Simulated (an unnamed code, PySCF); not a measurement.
# Timings for CH10O3Si3: r²SCAN, CCSD(T) and more

CH10O3Si3 (SMILES C[Si](O)(O[SiH3])O[SiH3]) has 17 atoms, and is taken here as neutral and with spin multiplicity 1. A run at the CCSD(T)/def2-SVP level (160 basis functions) took 47 s in the unnamed code, on 4 threads of an Arm Neoverse V1.

Neighbour distances include: Si–O 1.67 to 1.68 Å, Si–C 1.85 Å, Si–H 1.50 to 1.51 Å, O–H 0.97 Å. Single points, run with the unnamed code. Each one ran with 4 threads of an Arm Neoverse V1.

| Method | Basis | Energy (hartree) | Correlation energy (hartree) | Wall time | Notes |
| --- | --- | --- | --- | --- | --- |
| MP2 | def2-TZVPP (390 functions) | −1136.75982 | −1.25672 | 14 s | 19 frozen orbitals |
| CCSD(T) | def2-SVP (160 functions) | −1135.92933 | −1.08654 | 47 s | 19 frozen orbitals |

No ratio is drawn from the two times, since the runs differ in settings.

Another geometry was used too. Neighbour distances include: Si–O 1.65 Å, Si–C 1.84 Å, Si–H 1.49 to 1.50 Å, O–H 0.96 Å. NMR calculation with field gradients, run with PySCF 2.14.0 (with in-house routines). Settings: pcSseg-1 (190 functions); density fitting; PBE0. Result: mean C shielding 189.6 ppm, mean H shielding 28.02 ppm, HOMO–LUMO gap 8.62 eV.

Another geometry was used too. Neighbour distances include: Si–O 1.62 to 1.63 Å, Si–C 1.88 Å, Si–H 1.46 Å, O–H 0.95 Å. Single point, run with the unnamed code. Settings: def2-SVP (160 functions); no search from other starts. r²SCAN-D4 took 2.5 s on 4 threads of an Arm Neoverse V1. Result: energy −1137.79581 hartree.

The CCSD(T)/def2-SVP run was launched with `dft run input.yaml --threads 4 --pin off --max-ram 7830MiB --events-out events.jsonl --progress --plain --runs-dir runs`.

Times are wall-clock times, each measured once on a host shared with other jobs, which makes it rough. The unnamed code was a development build of December 2026, and later builds may differ in speed. Unless noted, its times include a search for a lower state from other starts. Results belong to these settings; their convergence is not shown here.
